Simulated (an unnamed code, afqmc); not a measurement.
# Timings for AlSiH3: PBE, full CI and more

AlSiH3 has 5 atoms, and is taken here as neutral and with spin multiplicity 3, which need not be its ground state. A run at the full CI/STO-3G level (21 basis functions) took 1.3 s in the unnamed code, on 1 thread of an Arm Neoverse V2.

Neighbour distances: Al–Si 2.38 Å, Si–H 1.49 Å, Al–H 1.60 Å. Single points, run with the unnamed code. Each one ran with 1 thread of an Arm Neoverse V2.

| Method | Basis | Energy (hartree) | Correlation energy (hartree) | Wall time | Notes |
| --- | --- | --- | --- | --- | --- |
| PBE | cc-pVDZ (51 functions) | −533.33203 | – | 1.1 s | unrestricted |
| r²SCAN | cc-pVDZ (51 functions) | −533.57160 | – | 2.9 s | unrestricted |
| HF | cc-pVDZ (51 functions) | −532.52500 | – | 0.39 s | unrestricted |
| B3LYP | cc-pVDZ (51 functions) | −533.66766 | – | 1.5 s | unrestricted |
| PBE0 | cc-pVDZ (51 functions) | −533.38882 | – | 1.6 s | unrestricted |
| ωB97M-V | cc-pVDZ (51 functions) | −533.56819 | – | 8.0 s | unrestricted |
| B2PLYP | cc-pVDZ (51 functions) | −533.36956 | – | 1.5 s | 10 frozen orbitals; unrestricted |
| RPA@PBE | cc-pVDZ (51 functions) | −532.81076 | −0.30692 | 1.5 s | 10 frozen orbitals; unrestricted |
| SC-NEVPT2(8,7) | 6-31G* (44 functions) | −532.59784 | – | 2.0 s | frozen core; restricted open-shell |
| CCSD(T) | cc-pVDZ (51 functions) | −532.70058 | −0.17557 | 1.5 s | 10 frozen orbitals; unrestricted |
| CCSDT(Q) | cc-pVDZ (51 functions) | −532.70205 | −0.17704 | 19 s | 10 frozen orbitals; unrestricted |

No ratio to PBE/cc-pVDZ is drawn for the higher levels, because of different settings or searches for a lower state. CCSDT(Q)/cc-pVDZ lies 1.47 millihartree below CCSD(T)/cc-pVDZ.

The geometry is the same as above. Single point, computed with afqmc (an in-house AFQMC program). Settings: cc-pVDZ (51 functions); unrestricted; 10 correlated electrons; integrals made beforehand. AFQMC/HF (phaseless, with the HF trial state; statistical error 1.02 millihartree) result: energy −532.69904 hartree.

Another geometry was used too. Neighbour distances: Al–Si 2.40 Å, Si–H 1.49 to 1.50 Å, Al–H 1.65 Å. The geometry need not be a minimum. Single points, run with the unnamed code. Each run used 1 thread of an Arm Neoverse V2.

| Method | Basis | Energy (hartree) | Correlation energy (hartree) | Wall time | Notes |
| --- | --- | --- | --- | --- | --- |
| PBE | cc-pVDZ (51 functions) | −533.33181 | – | 1.1 s | unrestricted |
| MP2 | def2-SVP (51 functions) | −532.48377 | −0.13166 | 0.21 s | 10 frozen orbitals; unrestricted; no search from other starts |
| full CI | STO-3G (21 functions) | −526.30042 | – | 1.3 s | 10 frozen orbitals; restricted open-shell; also forces |

No ratio to PBE/cc-pVDZ is drawn for MP2/def2-SVP or full CI/STO-3G, since the runs differ in settings.

The full CI/STO-3G run was launched with `dft run in.yaml --threads 1 --pin off --events-out ev --progress --plain --max-ram 2393MiB`.

Times are wall-clock times, each measured once on a shared host, where other jobs can slow it. The unnamed code was a development build of December 2026, and later builds may differ in speed. Unless noted, its times include a search for a lower state from other starts. Results belong to these settings; their convergence is not shown here.
